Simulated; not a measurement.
# How long does CCSDT(Q) take for GaN2H?

GaN2H has 4 atoms, and is taken here with a charge of +1 and with spin multiplicity 2. A run at the CCSDT(Q)/cc-pVDZ level (60 basis functions) took 2.2 min, on 1 thread of an Arm Neoverse V2.

Neighbour distances: Ga–N 1.93 Å, N–N 1.22 Å, N–H 1.03 Å. Single points, run with an electronic-structure code. Settings: cc-pVDZ (60 functions). Each one ran with 1 thread of an Arm Neoverse V2.

| Method | Energy (hartree) | Correlation energy (hartree) | Wall time | Notes |
| --- | --- | --- | --- | --- |
| BLYP | −2034.66505 | – | 2.8 s | unrestricted |
| PBE | −2034.19133 | – | 2.4 s | unrestricted |
| r²SCAN | −2034.52160 | – | 5.5 s | unrestricted |
| HF | −2032.40802 | – | 5.5 s | unrestricted |
| B3LYP | −2034.65073 | – | 2.6 s | unrestricted |
| PBE0 | −2034.21917 | – | 2.6 s | unrestricted |
| ωB97M-V | −2034.46544 | – | 13 s | unrestricted |
| B2PLYP | −2034.08843 | – | 7.0 s | 16 frozen orbitals; unrestricted |
| MP2 | −2032.74606 | −0.35103 | 3.8 s | 16 frozen orbitals; restricted open-shell |
| RPA@PBE | −2032.92232 | −0.56176 | 6.0 s | 16 frozen orbitals; unrestricted |
| CCSD(T) | −2032.78485 | −0.37683 | 24 s | 16 frozen orbitals; unrestricted |
| CCSDT(Q) | −2032.78825 | −0.38022 | 2.2 min | 16 frozen orbitals; unrestricted |

No ratio to PBE is drawn for the higher levels, because of different settings or searches for a lower state. ⟨S²⟩ of the unrestricted determinant reaches 1.07, against 0.75 for a pure spin state. CCSDT(Q) lies 3.40 millihartree below CCSD(T). The T1 diagnostic reaches 0.069, so coupled cluster is less dependable here than usual.

The CCSDT(Q) run was launched with `dft run in.yaml --threads 1 --pin off --events-out ev --progress --plain --max-ram 2393MiB`.

Each time is the wall time of a single run on a host shared with other jobs, which makes it rough. The program was a development build of December 2026, and later builds may differ in speed. Unless noted, its times include a search for a lower state from other starts. The results hold for the settings shown, and need not be converged.
